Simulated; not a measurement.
# Ca32SeO31 at 2 levels of theory: results, times and hardware

The system is a supercell of composition Ca32SeO31. A relaxation of the atoms at the HSE06 level (64 atoms, 1×1×1 shifted k mesh) took 27 s, on one NVIDIA GB300 GPU and 8 threads of an Arm Neoverse V2.

Starting cell: 64 atoms, edges of 9.535 Å, angles of 90°, 13.55 Å³ per atom. Relaxation of the atoms, computed with an electronic-structure code. Further output: populations and analysis of states. Settings: plane waves to 420 eV with PAW; a 1×1×1 shifted k mesh; no spin polarisation; symmetry off. HSE06 took 27 s on one NVIDIA GB300 GPU and 8 threads of an Arm Neoverse V2. Result: gap 5.43 eV.

Starting cell: 64 atoms, edges of 9.535 Å, angles of 90°, 13.55 Å³ per atom. Its atoms' positions may differ from those above. Relaxation of the atoms, computed with an electronic-structure code. Further output: populations. Settings: plane waves to 420 eV with PAW; a 1×1×1 shifted k mesh; no spin polarisation; symmetry off. PBEsol took 5.8 s on one NVIDIA GB300 GPU and 8 threads of an Arm Neoverse V2. Result: gap 3.86 eV.

The HSE06 run was launched with `dft run in.yaml --threads 8 --pin off --max-ram 118750MiB --runs-dir r --events-out ev --progress --plain --backend cuda --devices 0,`.

Times are wall-clock times, each measured once on a shared host, where other jobs can slow it. Other jobs may have used the GPU too. The program was a development build of December 2026, and later builds may differ in speed. Gaps lie between the cell's highest filled and lowest empty level on the k mesh. The results hold for the settings shown, and need not be converged.
